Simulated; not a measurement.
# What PBE and r²SCAN cost for Os6

The system is an interface cell of composition Os6. A relaxation of the atoms and part of the cell at the r²SCAN level (6 atoms, 21×21×6 k mesh) finished in 88 s, on 4 threads of an Intel Xeon Platinum 8488C (Sapphire Rapids). Every run below took under five minutes.

Starting cell: 6 atoms, edges of 2.735, 2.735 and 12.985 Å, angles of 90°, 90° and 120°. Relaxation of the atoms and part of the cell, computed with an electronic-structure code. Further output: fields on a grid. Settings: plane waves to 500 eV with PAW (an earlier set); a 21×21×6 k mesh; no spin polarisation. r²SCAN took 88 s on 4 threads of an Intel Xeon Platinum 8488C (Sapphire Rapids). Result: no gap.

Another structure of this composition, at the start: 6 atoms, edges of 2.752, 2.752 and 13.063 Å, angles of 90°, 90° and 120°. Relaxation of the atoms and part of the cell, computed with an electronic-structure code. Further output: fields on a grid. Settings: plane waves to 420 eV with PAW (an earlier set); a 21×21×6 k mesh; no spin polarisation. PBE took 90 s on 4 threads of an AMD EPYC 7R43 (Zen 3). Result: no gap.

The r²SCAN run was launched with `dft run input.yaml --threads 4 --pin off --max-ram 10240MiB --backend cpu --events-out ev --progress --plain --runs-dir out`.

Each time is the wall time of a single run on a host shared with other jobs, which makes it rough. The times of the program are those of a development build of December 2026. Results belong to these settings; their convergence is not shown here.
